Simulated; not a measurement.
The cost of calculations on GaAl3P4

The system is a periodic cell of composition GaAl3P4. A run at the HSE06 level (64 atoms, 1×1×1 shifted k mesh) finished in 4.4 min, on 7 threads of an Arm Neoverse V2. Every run below took under five minutes.

Cell: 64 atoms, edges of 10.926 Å, angles of 90°, 20.38 Å³ per atom. Single point with forces, populations and analysis of states, run with an electronic-structure code. Settings: plane waves to 420 eV with PAW; a 1×1×1 shifted k mesh; no spin polarisation; symmetry off. HSE06 took 4.4 min on 7 threads of an Arm Neoverse V2. Result: gap 2.90 eV, largest force 0.095 eV/Å.

Starting cell: 64 atoms, edges of 10.924 Å, angles of 90°, 20.37 Å³ per atom. Relaxation of the atoms and part of the cell, run with an electronic-structure code. Further output: populations. Settings: plane waves to 420 eV with PAW; a 1×1×1 shifted k mesh; no spin polarisation; symmetry off. PBEsol took 57 s on 7 threads of an Arm Neoverse V2. Result: relaxed volume 20.38 Å³/atom, gap 2.04 eV.

The HSE06 run was launched with:
    dft run in.yaml --threads 7 --pin off --max-ram 13300MiB --runs-dir r --events-out ev --progress --plain

Each time is the wall time of a single run on a host shared with other jobs, which makes it rough. The program was a development build of December 2026, and later builds may differ in speed. Gaps are read on the k mesh, which can miss the band edges. Results belong to these settings; their convergence is not shown here.
